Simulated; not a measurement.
# How long does CCSD(T) take for C3H6OZn?

C3H6OZn (SMILES [CH3][Zn][CH2]C=O) has 11 atoms, and is taken here as neutral and with spin multiplicity 1. A run at the CCSD(T)/def2-TZVPP level (272 basis functions) finished in 4.7 s, on one NVIDIA H100 GPU and 2 threads of an AMD EPYC 7R13 (Zen 3).

Neighbour distances: Zn–C 1.94 to 1.97 Å, C–O 1.21 Å, C–C 1.47 Å, C–H 1.09 to 1.11 Å. Single points, computed with an electronic-structure code. Each one ran with one NVIDIA H100 GPU and 2 threads of an AMD EPYC 7R13 (Zen 3).

| Method | Basis | Energy (hartree) | Correlation energy (hartree) | HOMO–LUMO gap (eV) | Dipole (D) | Wall time | Notes |
| --- | --- | --- | --- | --- | --- | --- | --- |
| PBE-D4 | def2-TZVPP (272 functions) | −1972.11613 | – | 3.72 | 3.45 | 1.9 s | also forces |
| r²SCAN-D4 | def2-TZVPP (272 functions) | −1972.49289 | – | 4.25 | 3.57 | 2.1 s | also forces |
| B3LYP-D4 | def2-TZVPP (272 functions) | −1972.68450 | – | 5.69 | 3.58 | 1.9 s | also forces |
| PBE0-D4 | def2-TZVPP (272 functions) | −1972.14417 | – | 6.19 | – | 1.7 s |  |
| ωB97X-V | def2-TZVPP (272 functions) | −1972.38381 | – | 10.50 | – | 3.7 s |  |
| B2PLYP | def2-TZVPP (272 functions) | −1972.17604 | – | – | – | 2.4 s | 13 frozen orbitals |
| MP2 | def2-QZVPP (508 functions) | −1971.20944 | −1.34198 | – | – | 3.3 s | 13 frozen orbitals |
| CCSD(T) | def2-TZVPP (272 functions) | −1971.09924 | −1.28202 | – | – | 4.7 s | 13 frozen orbitals |

No ratio to PBE-D4/def2-TZVPP is drawn for the higher levels, because of different settings or a GPU on a shared host.

The CCSD(T)/def2-TZVPP run was launched with `dft run in.yaml --threads 2 --pin off --events-out ev --progress --plain --max-ram 22528MiB --backend cuda --devices 0, --max-vram 18GiB`.

Each time is the wall time of a single run on a host shared with other jobs, which makes it rough. Other jobs may have used the GPU too. The program was a development build of December 2026, and later builds may differ in speed. Unless noted, its times include a search for a lower state from other starts. The results hold for the settings shown, and need not be converged.
